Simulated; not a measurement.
# Gd2YN3: results and run times by method

The system is a crystal of composition Gd2YN3. A run at the r²SCAN level (6 atoms, 12×12×4 k mesh) took 1.8 min, on 1 thread of an Intel Xeon Platinum 8259CL (Cascade Lake). Every run below took under five minutes.

Cell: 6 atoms, space group P-3m1, edges of 3.506, 3.506 and 8.591 Å, angles of 90°, 90° and 120°, 15.24 Å³ per atom. Single points with forces, stress and populations, computed with an electronic-structure code. Settings: a 12×12×4 k mesh; spin-polarised. Hardware for each run: 1 thread of an Intel Xeon Platinum 8259CL (Cascade Lake).
- PBE (plane waves to 420 eV with PAW; started from an earlier run; also bands on a path, DOS, Bader charges and fields on a grid): 2.9 min; no gap, pressure 0.0 GPa, largest force 0.002 eV/Å, net moment 14.00 μB
- r²SCAN (plane waves to 500 eV with PAW): 1.8 min; no gap, pressure −1.0 GPa, largest force 0.018 eV/Å, net moment 14.00 μB

No ratio is drawn from the two times, since the runs differ in settings.

The r²SCAN run was launched with `dft run input.yaml --threads 1 --pin off --max-ram 2560MiB --backend cpu --events-out ev --progress --plain --runs-dir out`.

Each time is the wall time of a single run on a host shared with other jobs, which makes it rough. The program was a development build of December 2026, and later builds may differ in speed. With spin, its times can include a search for a lower state. Some runs may not have reached the lowest state. The results hold for the settings shown, and need not be converged.
